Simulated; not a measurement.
# Timings for CrO2: PBE, CCSD(T) and more

CrO2 has 3 atoms, and is taken here as neutral and with spin multiplicity 1. A run at the CCSD(T)/def2-TZVPP level (126 basis functions) took 20 s, on 4 threads of an Arm Neoverse V1, building on an earlier run. Every run below took under a minute.

Neighbour distances: Cr–O 1.59 Å. Single points, run with an electronic-structure code. Settings: no search from other starts. Hardware for each run: 4 threads of an Arm Neoverse V1.

| Method | Basis | Energy (hartree) | Correlation energy (hartree) | HOMO–LUMO gap (eV) | Wall time | Notes |
| --- | --- | --- | --- | --- | --- | --- |
| PBE-D4 | def2-TZVP (107 functions) | −1194.60360 | – | 0.05 | 0.86 s | started from an earlier run |
| revPBE-D4 | def2-TZVP (107 functions) | −1194.84058 | – | 0.12 | 0.89 s | started from an earlier run |
| r²SCAN-D4 | def2-TZVP (107 functions) | −1194.85613 | – | 0.78 | 1.7 s | started from an earlier run |
| HF | 6-31G (45 functions) | −1192.63709 | – | 10.24 | 0.35 s |  |
| HSE06-D4 | def2-TZVP (107 functions) | −1194.52802 | – | 2.32 | 1.9 s | started from an earlier run |
| LC-ωPBE | def2-TZVP (107 functions) | −1194.62875 | – | 8.19 | 2.6 s | started from an earlier run |
| ωB97M-V | def2-TZVP (107 functions) | −1194.80757 | – | 7.49 | 8.6 s | started from an earlier run |
| MP2 | def2-TZVP (107 functions) | −1193.94686 | −1.08368 | – | 5.5 s | 7 frozen orbitals; started from an earlier run |
| RPA@PBE | def2-TZVP (107 functions) | −1194.27263 | −1.53846 | – | 4.2 s | 7 frozen orbitals; started from an earlier run |
| CCSD(T) | def2-TZVPP (126 functions) | −1194.01822 | −1.14875 | – | 20 s | 7 frozen orbitals; started from an earlier run |

No ratio to PBE-D4/def2-TZVP is drawn for the higher levels, because of different settings or a start from an earlier run. The T1 diagnostic reaches 0.072, so coupled cluster is less dependable here than usual.

The CCSD(T)/def2-TZVPP run was launched with `dft run in.yaml --threads 4 --pin off --events-out ev --progress --plain --max-ram 3916MiB`.

Times are wall-clock times, each measured once on a host shared with other jobs, which makes it rough. The times of the program are those of a development build of December 2026. The results hold for the settings shown, and need not be converged.
